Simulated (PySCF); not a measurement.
# Timings for CH4MoO2S: BLYP, CCSD(T) and more

CH4MoO2S (SMILES [CH3][Mo](=[O])([OH])=[S]) has 9 atoms, and is taken here as neutral and with spin multiplicity 1. A run at the CCSD(T)/def2-SVP level (111 basis functions) finished in 2.7 min in PySCF, on 1 thread of an Intel Xeon at 2.7 GHz.

Neighbour distances include: Mo–S 2.11 Å, Mo–O 1.67 to 1.86 Å, Mo–C 2.09 Å, O–H 0.96 Å. Single points, computed with PySCF 2.14.0. Hardware for each run: 1 thread of an Intel Xeon at 2.7 GHz.

| Method | Basis | Energy (hartree) | Correlation energy (hartree) | HOMO–LUMO gap (eV) | Dipole (D) | Wall time | Notes |
| --- | --- | --- | --- | --- | --- | --- | --- |
| BLYP | 3-21G (84 functions) | −4545.11306 | – | 2.68 | 3.07 | 56 s | also forces |
| HF | def2-SVP (111 functions) | −654.72050 | – | 11.02 | 3.54 | 18 s | core potential; also forces |
| PBE0 | def2-SVP (111 functions) | −656.83769 | – | 4.88 | 3.12 | 56 s | core potential; also forces |
| B2PLYP | 3-21G (84 functions) | −4544.13782 | – | – | – | 38 s | 22 frozen orbitals |
| MP2 | STO-3G (55 functions) | −4517.15710 | −0.49623 | – | – | 18 s | 22 frozen orbitals; also forces |
| CCSD(T) | def2-SVP (111 functions) | −655.85001 | −1.12951 | – | – | 2.7 min | 8 frozen orbitals; core potential |

On like hardware and at like settings, PBE0/def2-SVP took about 3.2 times as long as HF/def2-SVP. No ratio to HF/def2-SVP is drawn for B2PLYP/3-21G, MP2/STO-3G or CCSD(T)/def2-SVP, since the runs differ in settings.

The CCSD(T)/def2-SVP run was launched with `OMP_NUM_THREADS=1 python run.py`.

Each time is the wall time of a single run on a host shared with other jobs, which makes it rough. Results belong to these settings; their convergence is not shown here.
